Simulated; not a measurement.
How long does CCSD(T) take for Si4H11ClF2?

Si4H11ClF2 has 18 atoms, and is taken here as neutral and with spin multiplicity 1. A run at the CCSD(T)/def2-TZVPP level (426 basis functions) took 96 s, on one NVIDIA H100 GPU and 4 threads of an AMD EPYC 7R13 (Zen 3). Every run below took under five minutes.

Neighbour distances: Si–Si 2.35 to 2.36 Å, Si–F 1.60 to 1.61 Å, Cl–H 1.29 Å, Si–H 1.48 to 1.49 Å. No bond of normal length joins Si3H6F2, SiH4 and HCl, which come within 2.01 Å. The geometry need not be a minimum. Single points, computed with an electronic-structure code.

Method     Basis                       Energy (hartree)  Correlation energy (hartree)  HOMO–LUMO gap (eV)  Wall time  Hardware                                            Notes
LDA        def2-TZVPP (426 functions)  −1817.21141       –                             –                   4.5 s      1 × NVIDIA H100 + 4 threads, AMD EPYC 7R13 (Zen 3)
PBE-D4     def2-TZVPP (426 functions)  −1823.72943       –                             –                   5.5 s      1 × NVIDIA H100 + 4 threads, AMD EPYC 7R13 (Zen 3)
B97M-V     def2-TZVPP (426 functions)  −1824.23558       –                             –                   9.0 s      1 × NVIDIA H100 + 4 threads, AMD EPYC 7R13 (Zen 3)
r²SCAN-D4  def2-TZVPP (426 functions)  −1824.49943       –                             –                   4.5 s      1 × NVIDIA H100 + 4 threads, AMD EPYC 7R13 (Zen 3)
HF         STO-3G (66 functions)       −1799.48232       –                             –                   0.35 s     4 threads, AMD EPYC 7R13 (Zen 3)
B3LYP-D4   def2-TZVPP (426 functions)  −1824.86176       –                             –                   5.5 s      1 × NVIDIA H100 + 4 threads, AMD EPYC 7R13 (Zen 3)
PBE0-D4    def2-TZVPP (426 functions)  −1823.89015       –                             6.89                7.5 s      1 × NVIDIA H100 + 4 threads, AMD EPYC 7R13 (Zen 3)
ωB97M-V    def2-TZVPP (426 functions)  −1824.52817       –                             –                   9.0 s      1 × NVIDIA H100 + 4 threads, AMD EPYC 7R13 (Zen 3)
PBE-QIDH   def2-TZVPP (426 functions)  −1823.43350       –                             –                   8.0 s      1 × NVIDIA H100 + 4 threads, AMD EPYC 7R13 (Zen 3)  27 frozen orbitals
MP2        def2-QZVPP (794 functions)  −1822.16459       −1.33164                      –                   13 s       1 × NVIDIA H100 + 4 threads, AMD EPYC 7R13 (Zen 3)  27 frozen orbitals
RPA@PBE    def2-TZVPP (426 functions)  −1822.79998       −2.13742                      –                   8.5 s      1 × NVIDIA H100 + 4 threads, AMD EPYC 7R13 (Zen 3)  27 frozen orbitals
CCSD(T)    def2-TZVPP (426 functions)  −1822.14362       −1.36974                      –                   96 s       1 × NVIDIA H100 + 4 threads, AMD EPYC 7R13 (Zen 3)  27 frozen orbitals

No ratio to PBE-D4/def2-TZVPP is drawn for the higher levels, because of different settings or a GPU on a shared host.

The CCSD(T)/def2-TZVPP run was launched with:
    dft run in.yaml --threads 4 --pin off --events-out ev --progress --plain --max-ram 66560MiB --backend cuda --devices 0, --max-vram 37GiB

Times are wall-clock times, each measured once on a shared host, where other jobs can slow it. Other jobs may have used the GPU too. The times of the program are those of a development build of December 2026. Unless noted, its times include a search for a lower state from other starts. Results belong to these settings; their convergence is not shown here.
